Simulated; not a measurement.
# VO2F2 at 11 levels of theory: results, times and hardware

VO2F2 has 5 atoms, and is taken here with a charge of −1 and with spin multiplicity 1. A run at the CCSD(T)/def2-TZVPD level (208 basis functions) needed 4.0 min, on 4 threads of an Arm Neoverse N1, building on an earlier run. Every run below took under five minutes.

Neighbour distances: V–F 1.82 Å, V–O 1.62 Å. Single points, run with an electronic-structure code. Settings: def2-TZVPD (208 functions); no search from other starts; started from an earlier run. Hardware for each run: 4 threads of an Arm Neoverse N1.

| Method | Energy (hartree) | Correlation energy (hartree) | HOMO–LUMO gap (eV) | Wall time | Notes |
| --- | --- | --- | --- | --- | --- |
| PBE-D4 | −1294.08488 | – | 3.50 | 3.1 s |  |
| revPBE-D4 | −1294.43347 | – | 3.52 | 3.1 s |  |
| B97M-V | −1294.25127 | – | 3.88 | 12 s |  |
| r²SCAN-D4 | −1294.44630 | – | 3.84 | 6.0 s |  |
| HF | −1291.75043 | – | 12.04 | 3.0 s |  |
| CAM-B3LYP-D4 | −1294.53656 | – | 8.58 | 6.0 s |  |
| LC-ωPBE | −1294.18955 | – | 10.67 | 3.7 s |  |
| PBE0-D4 | −1294.02298 | – | 6.03 | 7.5 s | also forces |
| B2PLYP | −1294.25641 | – | – | 9.0 s | 9 frozen orbitals |
| RPA@PBE | −1293.87212 | −2.24983 | – | 8.0 s | 9 frozen orbitals |
| CCSD(T) | −1293.34870 | −1.59825 | – | 4.0 min | 9 frozen orbitals |

No ratio to PBE-D4 is drawn for the higher levels, because of different settings or a start from an earlier run.

The CCSD(T) run was launched with `dft run in.yaml --threads 4 --pin off --events-out ev --progress --plain --max-ram 3916MiB`.

Times are wall-clock times, each measured once on a host shared with other jobs, which makes it rough. The program was a development build of December 2026, and later builds may differ in speed. Results belong to these settings; their convergence is not shown here.
